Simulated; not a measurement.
# The cost of calculations on GeAsH

GeAsH has 3 atoms, and is taken here as neutral and with spin multiplicity 1. A run at the CCSDT(Q)/cc-pVTZ level (100 basis functions) finished in 36 s, on 1 thread of an Intel Xeon 6975P-C (Granite Rapids). Every run below took under a minute.

Neighbour distances: Ge–As 2.22 Å, As–H 1.60 Å. Single points, computed with an electronic-structure code.

| Method | Basis | Energy (hartree) | Correlation energy (hartree) | Wall time | Hardware | Notes |
| --- | --- | --- | --- | --- | --- | --- |
| LDA | cc-pVTZ (100 functions) | −4307.09662 | – | 0.96 s | 1 thread, Intel Xeon 6975P-C (Granite Rapids) | unrestricted |
| PBE | cc-pVTZ (100 functions) | −4312.89505 | – | 2.7 s | 1 thread, Intel Xeon 6975P-C (Granite Rapids) | unrestricted |
| r²SCAN | cc-pVTZ (100 functions) | −4313.51972 | – | 4.3 s | 1 thread, Intel Xeon 6975P-C (Granite Rapids) | unrestricted |
| HF | cc-pVTZ (100 functions) | −4310.20836 | – | 10 s | 1 thread, Intel Xeon 6975P-C (Granite Rapids) | unrestricted |
| HSE06 | cc-pVTZ (100 functions) | −4313.00904 | – | 3.7 s | 1 thread, Intel Xeon 6975P-C (Granite Rapids) | unrestricted |
| PBE0 | cc-pVTZ (100 functions) | −4313.00656 | – | 4.0 s | 1 thread, Intel Xeon 6975P-C (Granite Rapids) | unrestricted |
| ωB97M-V | cc-pVTZ (100 functions) | −4313.30012 | – | 13 s | 1 thread, Intel Xeon 6975P-C (Granite Rapids) | unrestricted |
| B2PLYP | cc-pVTZ (100 functions) | −4312.71874 | – | 9.0 s | 1 thread, Intel Xeon 6975P-C (Granite Rapids) | 28 frozen orbitals; unrestricted |
| MP2 | STO-3G (37 functions) | −4261.59976 | −0.05649 | 2.0 s | 1 thread, Intel Xeon 6975P-C (Granite Rapids) | 28 frozen orbitals; unrestricted |
| RPA@PBE | cc-pVTZ (100 functions) | −4310.57404 | −0.40679 | 2.5 s | 1 thread, Intel Xeon 6975P-C (Granite Rapids) | 28 frozen orbitals; unrestricted |
| CCSD(T) | cc-pVTZ (100 functions) | −4310.47127 | −0.26430 | 3.0 s | 1 thread, Intel Xeon 6975P-C (Granite Rapids) | 28 frozen orbitals |
| CCSD(T) | def2-QZVPP (208 functions) | −4310.49064 | −0.27858 | 36 s | 1 thread, Intel Xeon Platinum 8175M (Skylake) | 28 frozen orbitals |
| CCSDT(Q) | cc-pVTZ (100 functions) | −4310.47350 | −0.26652 | 36 s | 1 thread, Intel Xeon 6975P-C (Granite Rapids) | 28 frozen orbitals |
| CCSDTQ | cc-pVDZ (59 functions) | −4310.28313 | −0.22105 | 12 s | 1 × NVIDIA H100 + 2 threads, AMD EPYC 7R13 (Zen 3) | 28 frozen orbitals |

With matching settings and hardware, CCSDT(Q)/cc-pVTZ took about 12 times as long as CCSD(T)/cc-pVTZ. No ratio to CCSD(T)/cc-pVTZ is drawn for CCSDTQ/cc-pVDZ, since the runs differ in hardware and settings. ⟨S²⟩ of the unrestricted determinant reaches 0.55, against 0.00 for a pure spin state. CCSDT(Q)/cc-pVTZ lies 2.23 millihartree below CCSD(T)/cc-pVTZ.

Another geometry was used too. Neighbour distances: Ge–As 2.46 Å, As–H 1.53 Å. Single points, run with an electronic-structure code. Settings: cc-pVDZ (59 functions). Each run used 1 thread of an Arm Neoverse N1.

| Method | Energy (hartree) | Wall time | Notes |
| --- | --- | --- | --- |
| PBE | −4312.74017 | 16 s | unrestricted |
| SC-NEVPT2(4,9) | −4310.23320 | 36 s | frozen core |

No ratio is drawn from the two times, since the runs differ in settings.

The CCSDT(Q)/cc-pVTZ run was launched with `dft run in.yaml --threads 1 --pin off --events-out ev --progress --plain --max-ram 2393MiB`.

Each time is the wall time of a single run on a host shared with other jobs, which makes it rough. Other jobs may have used the GPU too. The times of the program are those of a development build of December 2026. Unless noted, its times include a search for a lower state from other starts. The results hold for the settings shown, and need not be converged.
